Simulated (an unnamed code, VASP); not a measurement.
# CuSe2 at 3 levels of theory: results, times and hardware

The system is a crystal of composition CuSe2. A run at the HSE06 level (6 atoms, 4×4×6 k mesh) took 60 s in the unnamed code, on 8 threads of an Arm Neoverse V1.

Cell: 6 atoms, space group Pnnm, edges of 4.978, 6.093 and 3.720 Å, angles of 90°, 18.81 Å³ per atom. Single points with forces and stress, run with the unnamed code. Settings: no spin polarisation.

| Method | Basis | k mesh | Gap (eV) | Pressure (GPa) | Largest force (eV/Å) | Wall time | Hardware |
| --- | --- | --- | --- | --- | --- | --- | --- |
| PBEsol | PAW (an earlier set), 420 eV | 4×2×4 | none | −0.4 | 0.049 | 4.0 s | 3 threads, Intel Xeon at 2.3 GHz |
| r²SCAN | PAW (an earlier set), 500 eV | 8×6×10 | none | 2.7 | 0.328 | 31 s | 4 threads, Intel Xeon Platinum 8259CL (Cascade Lake) |
| HSE06 | PAW (an earlier set), 420 eV | 4×4×6 | none | 2.5 | 0.704 | 60 s | 8 threads, Arm Neoverse V1 |

No ratio to PBEsol is drawn for r²SCAN or HSE06, since the runs differ in hardware and settings.

Starting cell: 6 atoms, space group Pnnm, edges of 5.025, 6.194 and 3.745 Å, angles of 90°, 19.43 Å³ per atom. Relaxations of cell and atoms, run with VASP 6.6.1. Settings: an 8×6×10 k mesh; no spin polarisation.

| Method | Basis | Relaxed volume (Å³/atom) | Gap (eV) | Hardware |
| --- | --- | --- | --- | --- |
| PBEsol | PAW (Cu, Se), 600 eV | 18.87 | none | 1 MPI rank, Intel Xeon (Emerald Rapids) |
| r²SCAN | PAW (Cu, Se), 660 eV | 19.56 | none | 1 MPI rank, Intel Xeon |

The HSE06 run was launched with `dft run input.yaml --threads 8 --pin off --max-ram 22528MiB --backend cpu --events-out ev --progress --plain --runs-dir out`.

Times are wall-clock times, each measured once on a host shared with other jobs, which makes it rough. The times of the unnamed code are those of a development build of December 2026. The 4×2×4 mesh is coarse, and a denser one would cost more. The results hold for the settings shown, and need not be converged.
